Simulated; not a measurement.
# How long does PBE0 take for AuCu2?

AuCu2 has 3 atoms, and is taken here with a charge of +1 and with spin multiplicity 1. A run at the PBE0-D4/def2-TZVP level (130 basis functions) finished in 2.5 s, on 4 threads of an Arm Neoverse V2, building on an earlier run. Every run below took under ten seconds.

Neighbour distances: Au–Cu 2.54 Å, Cu–Cu 2.33 Å. Single points, computed with an electronic-structure code. Settings: def2-TZVP (130 functions); no search from other starts; core potential; started from an earlier run. Each one ran with 4 threads of an Arm Neoverse V2.

| Method | Energy (hartree) | HOMO–LUMO gap (eV) | Wall time |
| --- | --- | --- | --- |
| PBE-D4 | −3416.13787 | 1.91 | 1.5 s |
| r²SCAN-D4 | −3416.60386 | 2.20 | 3.3 s |
| PBE0-D4 | −3416.08532 | 4.48 | 2.5 s |

No ratio to PBE-D4 is drawn for r²SCAN-D4 or PBE0-D4, because of a start from an earlier run.

The PBE0-D4 run was launched with `dft run in.yaml --threads 4 --pin off --events-out ev --progress --plain --max-ram 3916MiB`.

Times are wall-clock times, each measured once on a shared host, where other jobs can slow it. The program was a development build of December 2026, and later builds may differ in speed. The results hold for the settings shown, and need not be converged.
